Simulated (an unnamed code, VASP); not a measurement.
# Sn12Ge20 at 3 levels of theory: results, times and hardware

The system is an interface cell of composition Sn12Ge20. A run at the HSE06 level (32 atoms, 4×3×1 k mesh) needed 86 s in the unnamed code, on one NVIDIA H100 GPU and 4 threads of an AMD EPYC 7R13 (Zen 3).

Cell: 32 atoms, edges of 4.013, 5.676 and 36.593 Å, angles of 90°. Single points with forces, populations and analysis of states, run with the unnamed code. Settings: a 4×3×1 k mesh; no spin polarisation. Each run used one NVIDIA H100 GPU and 4 threads of an AMD EPYC 7R13 (Zen 3).

| Method | Basis | Gap (eV) | Largest force (eV/Å) | Wall time |
| --- | --- | --- | --- | --- |
| r²SCAN | PAW, 500 eV | none | 0.164 | 8.2 s |
| HSE06 | PAW, 420 eV | none | 0.152 | 86 s |

No cost ratio is given, since the runs differ in settings.

The cell is the same as above. Single point with forces and stress, run with VASP 6.6.1. Settings: plane waves to 410 eV with PAW (Ge_d, Sn_d); a 6×4×1 k mesh; no spin polarisation. PBEsol result: no gap, largest force 0.014 eV/Å.

The HSE06 run was launched with `dft run in.yaml --threads 4 --pin off --max-ram 42750MiB --runs-dir r --events-out ev --progress --plain --backend cuda --devices 0, --max-vram 37GiB`.

Each time is the wall time of a single run on a shared host, where other jobs can slow it. Other jobs may have used the GPU too. The unnamed code was a development build of December 2026, and later builds may differ in speed. The results hold for the settings shown, and need not be converged.
